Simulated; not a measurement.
# How long does r²SCAN take for LiPt2?

The system is a crystal of composition LiPt2. A relaxation of cell and atoms at the r²SCAN level (6 atoms, 4×4×4 k mesh) took 31 s, on 1 thread of an Arm Neoverse V2. Every run below took under a minute.

Starting cell: 6 atoms, space group Fd-3m, edges of 5.374 Å, angles of 60°, 18.29 Å³ per atom. Relaxations of cell and atoms, run with an electronic-structure code. Settings: a 4×4×4 k mesh; no spin polarisation.

| Method | Basis | Relaxed volume (Å³/atom) | Gap (eV) | Wall time | Hardware |
| --- | --- | --- | --- | --- | --- |
| PBE | PAW, 420 eV | 17.20 | none | 26 s | 1 thread, Intel Xeon at 2.5 GHz (Skylake/Cascade Lake) |
| PBEsol | PAW, 420 eV | 16.58 | none | 7.1 s | 1 thread, Intel Xeon 6975P-C (Granite Rapids) |
| r²SCAN | PAW, 500 eV | 16.81 | none | 31 s | 1 thread, Arm Neoverse V2 |

No ratio to PBE is drawn for r²SCAN, since the runs differ in hardware and settings.

The r²SCAN run was launched with `dft run input.yaml --threads 1 --pin off --max-ram 2560MiB --backend cpu --events-out ev --progress --plain --runs-dir out`.

Each time is the wall time of a single run on a shared host, where other jobs can slow it. The program was a development build of December 2026, and later builds may differ in speed. Results belong to these settings; their convergence is not shown here.
